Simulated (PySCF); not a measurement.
# Timings for C5H14SSi: WP04 and PBE0

C5H14SSi (SMILES CS[SiH2]C(C)(C)C) has 21 atoms, and is taken here as neutral and with spin multiplicity 1. An NMR calculation at the PBE0/pcSseg-1 level (203 basis functions) took 63 s in PySCF, on 1 thread of an Arm Neoverse N1. Every run below took under five minutes.

Neighbour distances include: Si–S 2.15 Å, C–S 1.82 Å, Si–C 1.90 Å, C–C 1.53 Å. NMR calculations, run with PySCF 2.14.0 (with in-house routines). Settings: pcSseg-1 (203 functions); density fitting. Each run used 1 thread of an Arm Neoverse N1.
- PBE0 (continuum solvent, tetrahydrofuran): 63 s; mean C shielding 161.4 ppm, mean H shielding 29.48 ppm, HOMO–LUMO gap 7.20 eV
- WP04: 61 s; mean C shielding 147.6 ppm, mean H shielding 29.96 ppm, HOMO–LUMO gap 6.40 eV

No ratio is drawn from the two times, since the runs differ in settings.

Each time is the wall time of a single run on a host shared with other jobs, which makes it rough. Results belong to these settings; their convergence is not shown here.
